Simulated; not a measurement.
# How long does HSE06 take for InSi40C2H29O8?

The system is a slab of composition InSi40C2H29O8. A run at the HSE06-D3(BJ) level (80 atoms, 1×1×1 k mesh) finished in 3.3 min, on 8 threads of an Intel Xeon at 2.5 GHz (Skylake/Cascade Lake). Every run below took under five minutes.

Cell: 80 atoms, edges of 10.862, 10.862 and 24.070 Å, angles of 90°. Single points, computed with an electronic-structure code. Settings: a 1×1×1 k mesh; no spin polarisation.

| Method | Basis | Gap (eV) | Largest force (eV/Å) | Wall time | Hardware | Notes |
| --- | --- | --- | --- | --- | --- | --- |
| PBE | PAW, 420 eV | 1.29 | 0.293 | 19 s | 8 threads, Intel Xeon at 2.5 GHz (Skylake/Cascade Lake) | also forces |
| PBEsol | PAW, 420 eV | 1.18 | 0.310 | 16 s | 8 threads, Intel Xeon at 2.5 GHz (Skylake/Cascade Lake) | also forces |
| r²SCAN | PAW, 500 eV | 1.54 | 0.496 | 75 s | 8 threads, Intel Xeon at 2.5 GHz (Skylake/Cascade Lake) | also forces |
| HSE06-D3(BJ) | PAW, 420 eV | 2.03 | – | 3.3 min | 8 threads, Intel Xeon at 2.5 GHz (Skylake/Cascade Lake) |  |
| HSE06-D3(BJ) | PAW, 420 eV | 2.03 | – | 21 s | 1 × NVIDIA H100 + 4 threads, AMD EPYC 7R13 (Zen 3) |  |

No ratio to PBE is drawn for r²SCAN, HSE06-D3(BJ) (CPU) or HSE06-D3(BJ) (GPU), since the runs differ in hardware or settings. From PBE to HSE06-D3(BJ) (CPU) the gap goes from 1.29 to 2.03 eV.

The HSE06-D3(BJ) (CPU) run was launched with `dft run input.yaml --threads 8 --pin off --max-ram 15360MiB --backend cpu --events-out ev --progress --plain --runs-dir out`.

Times are wall-clock times, each measured once on a host shared with other jobs, which makes it rough. Other jobs may have used the GPU too. The times of the program are those of a development build of December 2026. Gaps lie between the cell's highest filled and lowest empty level on the k mesh. The results hold for the settings shown, and need not be converged.
